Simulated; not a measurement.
# ZnSiHOClF: results and run times by method

ZnSiHOClF has 6 atoms, and is taken here with a charge of +1 and with spin multiplicity 1. A run at the CCSD(T)/def2-SVP level (100 basis functions) finished in 20 s, on 1 thread of an Intel Xeon 6975P-C (Granite Rapids). Every run below took under a minute.

Neighbour distances include: Zn–Si 2.43 Å, Si–Cl 2.00 Å, Si–F 1.60 Å, Si–O 1.61 Å. Single points, computed with an electronic-structure code. Each run used 1 thread of an Intel Xeon 6975P-C (Granite Rapids).

| Method | Basis | Energy (hartree) | Correlation energy (hartree) | Wall time | Notes |
| --- | --- | --- | --- | --- | --- |
| MP2 | def2-TZVPP (224 functions) | −2702.72647 | −1.59288 | 12 s | 17 frozen orbitals |
| CCSD(T) | def2-SVP (100 functions) | −2701.34915 | −0.96155 | 20 s | 17 frozen orbitals |

No ratio is drawn from the two times, since the runs differ in settings.

Another geometry was used too. Neighbour distances include: Zn–Si 2.53 Å, Si–Cl 1.93 Å, Si–F 1.59 Å, Si–O 1.58 Å. Single point, computed with an electronic-structure code. Settings: def2-SVP (100 functions); no search from other starts. r²SCAN-D4 took 1.7 s on 1 thread of an Intel Xeon 6975P-C (Granite Rapids). Result: energy −2703.83873 hartree, HOMO–LUMO gap 3.68 eV.

The CCSD(T)/def2-SVP run was launched with `dft run input.yaml --threads 1 --pin off --max-ram 2610MiB --events-out events.jsonl --progress --plain --runs-dir runs`.

Each time is the wall time of a single run on a shared host, where other jobs can slow it. The program was a development build of December 2026, and later builds may differ in speed. Unless noted, its times include a search for a lower state from other starts. The results hold for the settings shown, and need not be converged.
